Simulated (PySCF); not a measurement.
# C6H9NO2Si at 2 levels of theory: results, times and hardware

C6H9NO2Si (SMILES C=CC1CC(C#N)O[SiH2]O1) has 19 atoms, and is taken here as neutral and with spin multiplicity 1. An NMR calculation at the PBE0/pcSseg-1 level (222 basis functions) needed 46 s in PySCF, on 1 thread of an Arm Neoverse V1. Every run below took under a minute.

Neighbour distances include: Si–O 1.63 to 1.64 Å, C–O 1.40 Å, C–N 1.14 Å, C–C 1.32 to 1.53 Å. NMR calculation, computed with PySCF 2.14.0 (with in-house routines). Settings: pcSseg-1 (222 functions); density fitting. PBE0 took 46 s on 1 thread of an Arm Neoverse V1. Result: mean C shielding 90.8 ppm, mean H shielding 27.05 ppm, HOMO–LUMO gap 7.80 eV.

Another geometry was used too. Neighbour distances include: Si–O 1.64 to 1.65 Å, C–O 1.41 to 1.42 Å, C–N 1.15 Å, C–C 1.32 to 1.55 Å. Single point, computed with PySCF 2.14.0 (with in-house routines). Settings: def2-SVP (189 functions); density fitting; continuum solvent, methanol. BLYP took 18 s on 1 thread of an Arm Neoverse V1. Result: energy −728.18384 hartree, HOMO–LUMO gap 5.36 eV, dipole 3.97 D.

Times are wall-clock times, each measured once on a shared host, where other jobs can slow it. Results belong to these settings; their convergence is not shown here.
